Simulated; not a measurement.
# What HF and PBE0 cost for AlSiH2O

AlSiH2O (SMILES [O]1[Al][SiH2]1) has 5 atoms, and is taken here as neutral and with spin multiplicity 2. A geometry optimisation at the PBE0-D4/def2-TZVP level (117 basis functions) took 35 s, on 2 threads of an Arm Neoverse V2. Every run below took under a minute.

Neighbour distances at the start: Al–Si 2.51 Å, Si–O 1.66 Å, Al–O 1.72 Å, Si–H 1.47 Å. Geometry optimisation, computed with an electronic-structure code. Settings: def2-TZVP (117 functions); unrestricted. PBE0-D4 took 35 s on 2 threads of an Arm Neoverse V2. Result: energy −608.11252 hartree, dipole 0.60 D.

Neighbour distances at the start: Al–Si 2.66 Å, Si–O 1.65 Å, Al–O 1.95 Å, Si–H 1.31 to 1.53 Å. Geometry optimisation, computed with an electronic-structure code. Settings: def2-SVP (60 functions); unrestricted. HF took 41 s on 2 threads of an Intel Xeon at 2.5 GHz. Result: energy −606.69518 hartree, dipole 0.25 D.

The PBE0-D4/def2-TZVP run was launched with `dft run in.yaml --threads 2 --pin off --events-out ev --progress --plain --max-ram 4352MiB`.

Times are wall-clock times, each measured once on a host shared with other jobs, which makes it rough. The program was a development build of December 2026, and later builds may differ in speed. Unless noted, its times include a search for a lower state from other starts. Results belong to these settings; their convergence is not shown here.
